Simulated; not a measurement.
# Timings for C3H8LiSi: PBE0, CCSD(T) and more

C3H8LiSi has 13 atoms, and is taken here with a charge of +1 and with spin multiplicity 1. A run at the CCSD(T)/def2-SVP level (109 basis functions) needed 14 s, on 2 threads of an Arm Neoverse N1. Every run below took under a minute.

Neighbour distances include: Si–C 1.91 Å, C–C 1.36 to 1.49 Å, Li–C 2.27 to 2.54 Å, Si–H 1.49 to 1.54 Å. Single points, computed with an electronic-structure code. Each one ran with 2 threads of an Arm Neoverse N1.

| Method | Basis | Energy (hartree) | Correlation energy (hartree) | HOMO–LUMO gap (eV) | Wall time | Notes |
| --- | --- | --- | --- | --- | --- | --- |
| PBE0 | def2-TZVPD (243 functions) | −415.68497 | – | 6.72 | 16 s | also forces |
| MP2 | def2-TZVPP (266 functions) | −415.16802 | −0.66395 | – | 11 s | 8 frozen orbitals |
| CCSD(T) | def2-SVP (109 functions) | −414.86585 | −0.59961 | – | 14 s | 8 frozen orbitals |

No ratio to PBE0/def2-TZVPD is drawn for MP2/def2-TZVPP or CCSD(T)/def2-SVP, since the runs differ in settings.

The CCSD(T)/def2-SVP run was launched with `dft run input.yaml --threads 2 --pin off --max-ram 4350MiB --events-out events.jsonl --progress --plain --runs-dir runs`.

Times are wall-clock times, each measured once on a shared host, where other jobs can slow it. The program was a development build of December 2026, and later builds may differ in speed. Unless noted, its times include a search for a lower state from other starts. The results hold for the settings shown, and need not be converged.
